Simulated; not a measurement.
# How long does CCSD(T) take for C3H7BSi?

C3H7BSi (SMILES C#CB[SiH2]C) has 12 atoms, and is taken here as neutral and with spin multiplicity 1. A run at the CCSD(T)/def2-TZVPP level (264 basis functions) needed 90 s, on 4 threads of an AMD EPYC 7B13 (Zen 3). Every run below took under five minutes.

Neighbour distances include: Si–C 1.87 Å, B–Si 2.02 Å, C–C 1.21 Å, B–C 1.50 Å. Single points, run with an electronic-structure code. Hardware for each run: 4 threads of an AMD EPYC 7B13 (Zen 3).

| Method | Basis | Energy (hartree) | Correlation energy (hartree) | HOMO–LUMO gap (eV) | Dipole (D) | Wall time | Notes |
| --- | --- | --- | --- | --- | --- | --- | --- |
| PBE-D4 | def2-TZVPP (264 functions) | −432.50092 | – | 2.79 | 1.60 | 2.0 s | also forces |
| r²SCAN-D4 | def2-TZVPP (264 functions) | −432.73641 | – | 3.25 | 1.60 | 3.4 s | also forces |
| B3LYP-D4 | def2-TZVPP (264 functions) | −432.90607 | – | 4.50 | 1.56 | 3.8 s | also forces |
| PBE0-D4 | def2-TZVPP (264 functions) | −432.55049 | – | 4.86 | – | 2.3 s |  |
| ωB97X-V | def2-TZVPP (264 functions) | −432.76680 | – | 9.32 | – | 5.5 s |  |
| B2PLYP | def2-TZVPP (264 functions) | −432.59866 | – | – | – | 4.6 s | 9 frozen orbitals |
| MP2 | def2-QZVPP (508 functions) | −432.04794 | −0.74190 | – | – | 19 s | 9 frozen orbitals |
| CCSD(T) | def2-TZVPP (264 functions) | −432.07364 | −0.78266 | – | – | 90 s | 9 frozen orbitals |

On like hardware and at like settings, r²SCAN-D4/def2-TZVPP took about 1.7 times as long as PBE-D4/def2-TZVPP, and B3LYP-D4/def2-TZVPP about 1.9 times. No ratio to PBE-D4/def2-TZVPP is drawn for the other higher levels, since the runs differ in settings.

The CCSD(T)/def2-TZVPP run was launched with `dft run in.yaml --threads 4 --pin off --events-out ev --progress --plain --max-ram 10444MiB`.

Each time is the wall time of a single run on a host shared with other jobs, which makes it rough. The times of the program are those of a development build of December 2026. Unless noted, its times include a search for a lower state from other starts. The results hold for the settings shown, and need not be converged.
